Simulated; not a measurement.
# SnS2 at 9 levels of theory: results, times and hardware

The system is a crystal of composition SnS2. A run at the G₀W₀@PBE level (3 atoms, 6×6×6 k mesh) finished in 5.9 min, on 2 threads of an Intel Xeon Platinum 8488C (Sapphire Rapids). Every run below took under ten minutes.

Cell: 3 atoms, space group R3m, edges of 6.423 Å, angles of 32.4°, 22.49 Å³ per atom. Single points, run with an electronic-structure code. Settings: no spin polarisation.

| Method | Basis | k mesh | Gap (eV) | Pressure (GPa) | Largest force (eV/Å) | Wall time | Hardware | Notes |
| --- | --- | --- | --- | --- | --- | --- | --- | --- |
| PBE | PAW, 420 eV | 6×6×6 | 0.55 | 3.0 | 0.219 | 1.7 s | 4 threads, Arm Neoverse V1 | also forces, stress and fields on a grid |
| r²SCAN | PAW, 500 eV | 8×8×8 | 0.87 | 0.9 | 0.047 | 9.7 s | 2 threads, Arm Neoverse V2 | also forces, stress and bands on a path |
| HF | PAW, 420 eV | 6×6×6 | 6.95 | 0.5 | 1.218 | 3.5 min | 2 threads, Arm Neoverse V2 | also forces, stress, bands on a path and fields on a grid |
| HSE06 | PAW, 420 eV | 6×6×6 | 1.30 | −0.3 | 0.325 | 3.1 min | 2 threads, Arm Neoverse V2 | also forces, stress, bands on a path and fields on a grid |
| PBE0 | PAW, 420 eV | 6×6×6 | 1.98 | −0.5 | 0.356 | 3.1 min | 2 threads, Arm Neoverse V2 | also forces, stress and bands on a path |
| G₀W₀@HSE06 | PAW, 420 eV | 4×4×4 | 1.63 | – | – | 5.5 min | 2 threads, Intel Xeon Platinum 8488C (Sapphire Rapids) | 253 empty bands; screening to 140 eV; contour deformation |
| G₀W₀@PBE | PAW, 420 eV | 6×6×6 | 1.10 | – | – | 5.9 min | 2 threads, Intel Xeon Platinum 8488C (Sapphire Rapids) | 109 empty bands; screening to 80 eV; contour deformation |
| G₀W₀@r²SCAN | PAW, 500 eV | 4×4×4 | 1.42 | – | – | 2.6 min | 2 threads, Intel Xeon Platinum 8488C (Sapphire Rapids) | 253 empty bands; screening to 140 eV; contour deformation |

On like hardware and at like settings, HSE06 took about 0.88 times as long as HF. A ratio under one can come from fewer iterations or a quieter host. No ratio to HF is drawn for the other higher levels, since the runs differ in hardware or settings. The gap is 0.75 eV wider with HSE06 than with PBE. The 1.63 eV of G₀W₀@HSE06 is a quasiparticle gap; its starting point has 1.45 eV.

Starting cell: 3 atoms, space group R3m, edges of 6.193 Å, angles of 33.7°, 21.76 Å³ per atom. Relaxation of cell and atoms, run with an electronic-structure code. Settings: plane waves to 500 eV with PAW; an 8×8×8 k mesh; no spin polarisation. r²SCAN+rVV10 took 78 s on 2 threads of an Arm Neoverse V2. Result: relaxed volume 22.49 Å³/atom, gap 0.86 eV.

The G₀W₀@PBE run was launched with `dft run input.yaml --threads 2 --pin off --max-ram 3686MiB --backend cpu --events-out ev --progress --plain --runs-dir out`.

Each time is the wall time of a single run on a host shared with other jobs, which makes it rough. The program was a development build of December 2026, and later builds may differ in speed. Gaps are read on the k mesh, which can miss the band edges. Results belong to these settings; their convergence is not shown here.
